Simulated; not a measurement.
How long does CCSD(T) take for C2H9B2N?

C2H9B2N has 14 atoms, and is taken here as neutral and with spin multiplicity 1. A run at the CCSD(T)/def2-TZVPP level (281 basis functions) took 3.9 min, on 4 threads of an Arm Neoverse V1. Every run below took under five minutes.

Neighbour distances include: C–N 1.50 Å, B–N 1.69 Å, B–C 1.55 to 1.60 Å, B–B 1.69 Å. Single points, run with an electronic-structure code. Each run used 4 threads of an Arm Neoverse V1.

Method     Basis                       Energy (hartree)  Correlation energy (hartree)  HOMO–LUMO gap (eV)  Dipole (D)  Wall time  Notes
PBE-D4     def2-TZVPP (281 functions)  −185.85766        –                             3.65                4.08        3.3 s      also forces
r²SCAN-D4  def2-TZVPP (281 functions)  −186.00323        –                             4.24                4.13        6.5 s      also forces
PBE0-D4    def2-TZVPP (281 functions)  −185.89237        –                             5.85                –           3.4 s
ωB97M-V    def2-TZVPP (281 functions)  −186.01659        –                             9.90                4.18        14 s       also forces
ωB97X-V    def2-TZVPP (281 functions)  −186.07175        –                             10.37               –           9.5 s
B2PLYP     def2-TZVPP (281 functions)  −185.93931        –                             –                   –           7.0 s      5 frozen orbitals
MP2        def2-QZVPP (555 functions)  −185.66448        −0.83105                      –                   –           33 s       5 frozen orbitals
CCSD(T)    def2-TZVPP (281 functions)  −185.69319        −0.86839                      –                   –           3.9 min    5 frozen orbitals

With matching settings and hardware, r²SCAN-D4/def2-TZVPP took about 2.0 times as long as PBE-D4/def2-TZVPP, and ωB97M-V/def2-TZVPP about 4.1 times. No ratio to PBE-D4/def2-TZVPP is drawn for the other higher levels, since the runs differ in settings.

The CCSD(T)/def2-TZVPP run was launched with:
    dft run in.yaml --threads 4 --pin off --events-out ev --progress --plain --max-ram 10444MiB

Times are wall-clock times, each measured once on a shared host, where other jobs can slow it. The program was a development build of December 2026, and later builds may differ in speed. Unless noted, its times include a search for a lower state from other starts. The results hold for the settings shown, and need not be converged.
